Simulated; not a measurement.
# C2H4AlNS at 11 levels of theory: results, times and hardware

C2H4AlNS (SMILES [NH2][Al]1[CH]=[C]1S) has 9 atoms, and is taken here as neutral and with spin multiplicity 1. A run at the CCSD(T)/def2-TZVPP level (233 basis functions) took 1.9 min, on 2 threads of an Arm Neoverse V2. Every run below took under five minutes.

Neighbour distances include: C–S 1.73 Å, Al–N 1.75 Å, Al–C 1.84 to 1.86 Å, C–C 1.38 Å. Single points, computed with an electronic-structure code. Each one ran with 2 threads of an Arm Neoverse V2.

| Method | Basis | Energy (hartree) | Correlation energy (hartree) | HOMO–LUMO gap (eV) | Dipole (D) | Wall time | Notes |
| --- | --- | --- | --- | --- | --- | --- | --- |
| LDA | def2-TZVPP (233 functions) | −770.45044 | – | 3.70 | – | 1.5 s |  |
| BLYP-D4 | def2-TZVPP (233 functions) | −774.00883 | – | 3.64 | – | 2.5 s |  |
| B97M-V | def2-TZVPP (233 functions) | −773.87567 | – | 4.14 | – | 12 s |  |
| r²SCAN-D4 | def2-TZVPP (233 functions) | −773.91174 | – | 4.36 | 3.45 | 6.5 s | also forces |
| HSE06-D4 | def2-TZVPP (233 functions) | −773.61193 | – | 4.86 | – | 4.0 s |  |
| LC-ωPBE | def2-TZVPP (233 functions) | −773.74264 | – | 10.25 | – | 3.2 s |  |
| PBE0-D4 | def2-TZVPP (233 functions) | −773.63268 | – | 5.62 | – | 3.8 s |  |
| PBE-QIDH | def2-TZVPP (233 functions) | −773.42964 | – | – | – | 7.5 s | 13 frozen orbitals |
| MP2 | def2-QZVPP (431 functions) | −772.85599 | −0.82602 | – | – | 23 s | 13 frozen orbitals |
| RPA@PBE | def2-TZVPP (233 functions) | −773.20713 | −1.25833 | – | – | 7.5 s | 13 frozen orbitals |
| CCSD(T) | def2-TZVPP (233 functions) | −772.84923 | −0.84365 | – | – | 1.9 min | 13 frozen orbitals |

On like hardware and at like settings, PBE-QIDH/def2-TZVPP took about 5.0 times as long as LDA/def2-TZVPP, RPA@PBE/def2-TZVPP about 5.0 times and CCSD(T)/def2-TZVPP about 77 times. No ratio to LDA/def2-TZVPP is drawn for r²SCAN-D4/def2-TZVPP or MP2/def2-QZVPP, since the runs differ in settings.

The CCSD(T)/def2-TZVPP run was launched with `dft run in.yaml --threads 2 --pin off --events-out ev --progress --plain --max-ram 4352MiB`.

Each time is the wall time of a single run on a shared host, where other jobs can slow it. The program was a development build of December 2026, and later builds may differ in speed. Unless noted, its times include a search for a lower state from other starts. Results belong to these settings; their convergence is not shown here.
